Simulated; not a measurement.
What PBE and CCSD(T) cost for CH8InNOSi

CH8InNOSi has 13 atoms, and is taken here with a charge of +1 and with spin multiplicity 2. A run at the CCSD(T)/def2-TZVPP level (297 basis functions) finished in 28 s, on one NVIDIA H100 GPU and 2 threads of an AMD EPYC 7R13 (Zen 3). Every run below took under a minute.

Neighbour distances include: In–O 2.00 Å, In–N 2.01 Å, In–C 2.12 Å, Si–O 1.62 Å. Single points, run with an electronic-structure code. Settings: unrestricted; core potential. Each one ran with one NVIDIA H100 GPU and 2 threads of an AMD EPYC 7R13 (Zen 3).

Method     Basis                       Energy (hartree)  Correlation energy (hartree)  Wall time  Notes
PBE-D4     def2-TZVPP (297 functions)  −651.99620        –                             6.5 s
r²SCAN-D4  def2-TZVPP (297 functions)  −652.29942        –                             7.0 s
B3LYP-D4   def2-TZVPP (297 functions)  −652.44897        –                             5.5 s
PBE0-D4    def2-TZVPP (297 functions)  −652.02073        –                             4.4 s
ωB97M-V    def2-TZVPP (297 functions)  −652.17467        –                             6.5 s
B2PLYP     def2-TZVPP (297 functions)  −651.86416        –                             6.0 s      12 frozen orbitals
MP2        def2-QZVPP (563 functions)  −651.09703        −1.23364                      7.0 s      12 frozen orbitals
CCSD(T)    def2-TZVPP (297 functions)  −650.91448        −1.07112                      28 s       12 frozen orbitals

No ratio to PBE-D4/def2-TZVPP is drawn for the higher levels, because of different settings or searches for a lower state.

The CCSD(T)/def2-TZVPP run was launched with:
    dft run in.yaml --threads 2 --pin off --events-out ev --progress --plain --max-ram 22528MiB --backend cuda --devices 0, --max-vram 18GiB

Times are wall-clock times, each measured once on a shared host, where other jobs can slow it. Other jobs may have used the GPU too. The program was a development build of December 2026, and later builds may differ in speed. Unless noted, its times include a search for a lower state from other starts. Results belong to these settings; their convergence is not shown here.
